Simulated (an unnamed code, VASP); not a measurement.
# How long does HSE06 take for GeSiF2?

The system is a slab of composition GeSiF2. A run at the HSE06 level (4 atoms, 6×6×1 k mesh) took 4.7 min in the unnamed code, on 4 threads of an Arm Neoverse V2.

Cell: 4 atoms, edges of 4.040, 4.040 and 31.504 Å, angles of 90°, 90° and 120°. Single points with forces, stress and bands on a path, computed with the unnamed code. Settings: no spin polarisation. Hardware for each run: 4 threads of an Arm Neoverse V2.

| Method | Basis | k mesh | Gap (eV) | Largest force (eV/Å) | Wall time | Notes |
| --- | --- | --- | --- | --- | --- | --- |
| PBE | PAW, 420 eV | 12×12×1 | 0.68 | 0.654 | 9.9 s | also fields on a grid |
| r²SCAN | PAW, 500 eV | 12×12×1 | 0.91 | 0.008 | 17 s |  |
| HSE06 | PAW, 420 eV | 6×6×1 | 1.51 | 0.109 | 4.7 min | also fields on a grid |
| PBE0 | PAW, 420 eV | 6×6×1 | 2.18 | 0.101 | 4.7 min | also fields on a grid |

No ratio to PBE is drawn for r²SCAN, HSE06 or PBE0, since the runs differ in settings.

The starting cell is the same as above. Relaxation of the atoms and part of the cell, computed with the unnamed code. Settings: plane waves to 420 eV with PAW; a 6×6×1 k mesh; no spin polarisation. HSE06 took 9.0 min on 4 threads of an Arm Neoverse V2. Result: gap 1.50 eV.

The cell is the same as at the start above. Single points with forces and stress, computed with VASP 6.6.1. Settings: no spin polarisation. Hardware for each run: 1 MPI rank on an AMD EPYC (Zen 5).

| Method | Basis | k mesh | Gap (eV) | Largest force (eV/Å) | Notes |
| --- | --- | --- | --- | --- | --- |
| PBE | PAW (F, Ge_d, Si), 520 eV | 12×12×1 | 0.68 | 0.805 |  |
| r²SCAN | PAW (F, Ge_d, Si), 580 eV | 12×12×1 | 0.90 | 0.257 |  |
| HSE06 | PAW (F, Ge_d, Si), 520 eV | 6×6×1 | 1.51 | 0.160 | also fields on a grid |

Another structure of this composition, at the start: 4 atoms, edges of 4.101, 4.101 and 31.504 Å, angles of 90°, 90° and 120°. Relaxations of the atoms and part of the cell, run with the unnamed code. Settings: a 6×6×1 k mesh; no spin polarisation. Hardware for each run: 4 threads of an Arm Neoverse V2.

| Method | Basis | Gap (eV) | Wall time | Notes |
| --- | --- | --- | --- | --- |
| PBEsol | PAW, 420 eV | 0.63 | 13 s | also fields on a grid |
| r²SCAN | PAW, 500 eV | 0.91 | 29 s |  |

No ratio is drawn from the two times, since the runs differ in settings.

The HSE06 (unnamed code, single point) run was launched with `dft run input.yaml --threads 4 --pin off --max-ram 5529MiB --backend cpu --events-out ev --progress --plain --runs-dir out`.

Each time is the wall time of a single run on a host shared with other jobs, which makes it rough. The unnamed code was a development build of December 2026, and later builds may differ in speed. Gaps lie between the cell's highest filled and lowest empty level on the k mesh. Results belong to these settings; their convergence is not shown here.
